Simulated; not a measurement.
What PBE and CCSD(T) cost for C2H5FGeSi

C2H5FGeSi (SMILES F[C]1=[CH][GeH]1[SiH3]) has 10 atoms, and is taken here as neutral and with spin multiplicity 1. A run at the CCSD(T)/def2-TZVPP level (253 basis functions) took 4.0 min, on 4 threads of an Arm Neoverse V1. Every run below took under five minutes.

Neighbour distances include: Ge–Si 2.37 Å, Ge–C 1.90 to 1.95 Å, C–F 1.32 Å, C–C 1.31 Å. Single points, run with an electronic-structure code. Each run used 4 threads of an Arm Neoverse V1.

Method     Basis                       Energy (hartree)  Correlation energy (hartree)  HOMO–LUMO gap (eV)  Dipole (D)  Wall time  Notes
PBE-D4     def2-TZVPP (253 functions)  −2544.89214       –                             4.85                1.36        2.9 s      also forces
r²SCAN-D4  def2-TZVPP (253 functions)  −2545.42389       –                             5.21                1.44        6.5 s      also forces
PBE0-D4    def2-TZVPP (253 functions)  −2544.97709       –                             6.76                –           3.9 s
ωB97M-V    def2-TZVPP (253 functions)  −2545.34211       –                             10.68               1.71        15 s       also forces
ωB97X-V    def2-TZVPP (253 functions)  −2545.25030       –                             11.00               –           10 s
B2PLYP     def2-TZVPP (253 functions)  −2544.92912       –                             –                   –           6.5 s      17 frozen orbitals
MP2        def2-QZVPP (480 functions)  −2543.67759       −1.25515                      –                   –           29 s       17 frozen orbitals
CCSD(T)    def2-TZVPP (253 functions)  −2543.37619       −1.01201                      –                   –           4.0 min    17 frozen orbitals

On like hardware and at like settings, r²SCAN-D4/def2-TZVPP took about 2.2 times as long as PBE-D4/def2-TZVPP, and ωB97M-V/def2-TZVPP about 5.0 times. No ratio to PBE-D4/def2-TZVPP is drawn for the other higher levels, since the runs differ in settings.

The CCSD(T)/def2-TZVPP run was launched with:
    dft run in.yaml --threads 4 --pin off --events-out ev --progress --plain --max-ram 10444MiB

Each time is the wall time of a single run on a host shared with other jobs, which makes it rough. The times of the program are those of a development build of December 2026. Unless noted, its times include a search for a lower state from other starts. Results belong to these settings; their convergence is not shown here.
